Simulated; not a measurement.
# The cost of calculations on C4H9NO

C4H9NO (SMILES CC1CC(N)O1) has 15 atoms, and is taken here as neutral and with spin multiplicity 1. A run at the CCSD(T)/def2-SVP level (129 basis functions) needed 38 s, on 2 threads of an Arm Neoverse V1. Every run below took under a minute.

Neighbour distances include: C–O 1.45 to 1.47 Å, C–N 1.42 Å, C–C 1.52 to 1.54 Å, N–H 1.03 Å. Single points, run with an electronic-structure code. Hardware for each run: 2 threads of an Arm Neoverse V1.

| Method | Basis | Energy (hartree) | Correlation energy (hartree) | Wall time | Notes |
| --- | --- | --- | --- | --- | --- |
| MP2 | def2-TZVPP (312 functions) | −287.23346 | −1.13202 | 12 s | 6 frozen orbitals |
| CCSD(T) | def2-SVP (129 functions) | −286.77849 | −1.00345 | 38 s | 6 frozen orbitals |

No cost ratio is given, since the runs differ in settings.

Another geometry was used too. Neighbour distances include: C–O 1.43 to 1.45 Å, C–N 1.42 Å, C–C 1.52 to 1.53 Å, N–H 1.01 Å. Single point, computed with an electronic-structure code. Settings: def2-SVP (129 functions); no search from other starts. r²SCAN-D4 took 3.3 s on 2 threads of an Arm Neoverse V1. Result: energy −287.41045 hartree, HOMO–LUMO gap 7.28 eV.

The CCSD(T)/def2-SVP run was launched with `dft run input.yaml --threads 2 --pin off --max-ram 5220MiB --events-out events.jsonl --progress --plain --runs-dir runs`.

Each time is the wall time of a single run on a host shared with other jobs, which makes it rough. The program was a development build of December 2026, and later builds may differ in speed. Unless noted, its times include a search for a lower state from other starts. Results belong to these settings; their convergence is not shown here.
